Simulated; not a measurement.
# How long does CCSDT(Q) take for BGeNH?

BGeNH has 4 atoms, and is taken here as neutral and with spin multiplicity 2. A run at the CCSDT(Q)/cc-pVDZ level (60 basis functions) finished in 97 s, on 1 thread of an Arm Neoverse V1. Every run below took under five minutes.

Neighbour distances: B–Ge 1.97 Å, B–N 1.24 Å, N–H 0.99 Å. Single points, computed with an electronic-structure code. Settings: cc-pVDZ (60 functions); unrestricted. Each one ran with 1 thread of an Arm Neoverse V1.

| Method | Energy (hartree) | Correlation energy (hartree) | Wall time | Notes |
| --- | --- | --- | --- | --- |
| PBE | −2156.70924 | – | 2.8 s |  |
| revPBE | −2156.94905 | – | 3.0 s |  |
| r²SCAN | −2157.06669 | – | 9.0 s |  |
| HF | −2155.01968 | – | 3.4 s |  |
| B3LYP | −2157.17858 | – | 5.5 s |  |
| PBE0 | −2156.76531 | – | 3.6 s |  |
| ωB97M-V | −2156.99005 | – | 14 s |  |
| PBE-QIDH | −2156.34338 | – | 6.5 s | 16 frozen orbitals |
| RPA@PBE | −2155.48063 | −0.49531 | 6.0 s | 16 frozen orbitals |
| CCSD(T) | −2155.35358 | −0.33390 | 22 s | 16 frozen orbitals |
| CCSDT(Q) | −2155.35583 | −0.33615 | 97 s | 16 frozen orbitals |

No ratio to PBE is drawn for the higher levels, because of searches for a lower state. CCSDT(Q) lies 2.25 millihartree below CCSD(T).

The CCSDT(Q) run was launched with `dft run in.yaml --threads 1 --pin off --events-out ev --progress --plain --max-ram 2393MiB`.

Each time is the wall time of a single run on a host shared with other jobs, which makes it rough. The times of the program are those of a development build of December 2026. Unless noted, its times include a search for a lower state from other starts. Results belong to these settings; their convergence is not shown here.
